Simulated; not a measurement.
# What PBE and r²SCAN cost for Na3Ca

The system is a crystal of composition Na3Ca. A run at the r²SCAN level (8 atoms, 6×6×6 k mesh) finished in 8.1 min, on 2 threads of an Arm Neoverse N1. Every run below took under ten minutes.

Cell: 8 atoms, space group P6_3/mmc, edges of 7.620, 7.620 and 6.176 Å, angles of 90°, 90° and 120°, 38.82 Å³ per atom. Single points with forces and stress, computed with an electronic-structure code. Settings: no spin polarisation.

| Method | Basis | k mesh | Gap (eV) | Pressure (GPa) | Largest force (eV/Å) | Wall time | Hardware | Notes |
| --- | --- | --- | --- | --- | --- | --- | --- | --- |
| LDA | PAW, 420 eV | 6×6×6 | none | −1.1 | 0.044 | 45 s | 2 threads, Arm Neoverse N1 | also Bader charges and fields on a grid |
| PBE | PAW, 420 eV | 3×3×4 | none | −0.2 | 0.033 | 12 s | 1 thread, AMD EPYC 7R43 (Zen 3) |  |
| r²SCAN | PAW, 500 eV | 6×6×6 | none | 0.0 | 0.027 | 8.1 min | 2 threads, Arm Neoverse N1 | also analysis of states |

No ratio to PBE is drawn for r²SCAN, since the runs differ in hardware and settings.

The r²SCAN run was launched with `dft run input.yaml --threads 2 --pin off --max-ram 5120MiB --backend cpu --events-out ev --progress --plain --runs-dir out`.

Times are wall-clock times, each measured once on a host shared with other jobs, which makes it rough. The times of the program are those of a development build of December 2026. Results belong to these settings; their convergence is not shown here.
